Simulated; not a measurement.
# CH5AlO: results and run times by method

CH5AlO has 8 atoms, and is taken here with a charge of +1 and with spin multiplicity 2. A run at the r²SCAN-D4/def2-SVP level (71 basis functions) finished in 1.7 s, on 2 threads of an Arm Neoverse V2. Every run below took under ten seconds.

Neighbour distances: Al–C 1.94 Å, Al–H 1.56 Å, O–H 0.97 Å, C–H 1.10 Å. No bond of normal length joins CH3Al and H2O, which come within 2.03 Å. Single points, computed with an electronic-structure code. Settings: unrestricted. Hardware for each run: 2 threads of an Arm Neoverse V2.
- r²SCAN-D4 (def2-SVP, 71 functions; no search from other starts): 1.7 s; energy −358.13344 hartree
- HF (STO-3G, 24 functions): 0.10 s; energy −352.88661 hartree

No cost ratio is given, since the runs differ in settings.

The r²SCAN-D4/def2-SVP run was launched with `dft run input.yaml --threads 2 --pin off --max-ram 4350MiB --events-out events.jsonl --progress --plain --runs-dir runs`.

Each time is the wall time of a single run on a shared host, where other jobs can slow it. The program was a development build of December 2026, and later builds may differ in speed. Unless noted, its times include a search for a lower state from other starts. Results belong to these settings; their convergence is not shown here.
